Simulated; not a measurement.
# Mn3Zn11: results and run times by method

The system is a slab of composition Mn3Zn11. A run at the r²SCAN level (14 atoms, 5×5×1 k mesh) needed 60 s, on 16 threads of an Arm Neoverse N1. Every run below took under five minutes.

Cell: 14 atoms, edges of 3.860, 3.860 and 26.580 Å, angles of 90°. Single points with forces, computed with an electronic-structure code. Settings: a 5×5×1 k mesh; spin-polarised. Each run used 16 threads of an Arm Neoverse N1.

| Method | Basis | Gap (eV) | Largest force (eV/Å) | Net moment (μB) | Wall time |
| --- | --- | --- | --- | --- | --- |
| PBE | PAW (JTH), 1290 eV | none | 0.205 | 9.45 | 1.7 min |
| r²SCAN | PAW (another set), 800 eV | none | 0.222 | 10.38 | 60 s |

No cost ratio is given, since the runs differ in settings.

The r²SCAN run was launched with `dft run input.yaml --threads 16 --pin off --max-ram 65536MiB --backend cpu --events-out ev --progress --plain --runs-dir out`.

Times are wall-clock times, each measured once on a host that no other job shared. The times of the program are those of a development build of December 2026. With spin, its times can include a search for a lower state. Some runs may not have reached the lowest state. Results belong to these settings; their convergence is not shown here.
